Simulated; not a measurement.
# Be4SeS3 at 4 levels of theory: results, times and hardware

The system is a crystal of composition Be4SeS3. A run at the HSE06 level (8 atoms, 4×4×2 k mesh) finished in 32 s, on 4 threads of an Arm Neoverse V2. Every run below took under a minute.

Cell: 8 atoms, space group P-4m2, edges of 3.496, 3.496 and 9.875 Å, angles of 90°, 15.09 Å³ per atom. Single points with forces, stress and bands on a path, run with an electronic-structure code. Settings: no spin polarisation. Hardware for each run: 4 threads of an Arm Neoverse V2.

| Method | Basis | k mesh | Gap (eV) | Pressure (GPa) | Largest force (eV/Å) | Wall time | Notes |
| --- | --- | --- | --- | --- | --- | --- | --- |
| PBE | PAW, 420 eV | 8×8×4 | 2.75 | 0.5 | 0.039 | 6.9 s | also fields on a grid |
| r²SCAN | PAW, 500 eV | 8×8×4 | 3.19 | 0.0 | 0.004 | 9.8 s |  |
| HSE06 | PAW, 420 eV | 4×4×2 | 3.65 | −0.7 | 0.006 | 32 s |  |
| PBE0 | PAW, 420 eV | 4×4×2 | 4.36 | −0.7 | 0.005 | 32 s |  |

No ratio to PBE is drawn for r²SCAN, HSE06 or PBE0, since the runs differ in settings.

Starting cell: 8 atoms, space group P-4m2, edges of 3.503, 3.503 and 9.896 Å, angles of 90°, 15.18 Å³ per atom. Relaxation of cell and atoms, computed with an electronic-structure code. Settings: plane waves to 500 eV with PAW; a 6×6×2 k mesh; no spin polarisation. r²SCAN took 12 s on 4 threads of an Arm Neoverse V2. Result: relaxed volume 15.09 Å³/atom, gap 3.19 eV.

The HSE06 run was launched with `dft run input.yaml --threads 4 --pin off --max-ram 5529MiB --backend cpu --events-out ev --progress --plain --runs-dir out`.

Each time is the wall time of a single run on a host shared with other jobs, which makes it rough. The times of the program are those of a development build of December 2026. Gaps are read on the k mesh, which can miss the band edges. The results hold for the settings shown, and need not be converged.
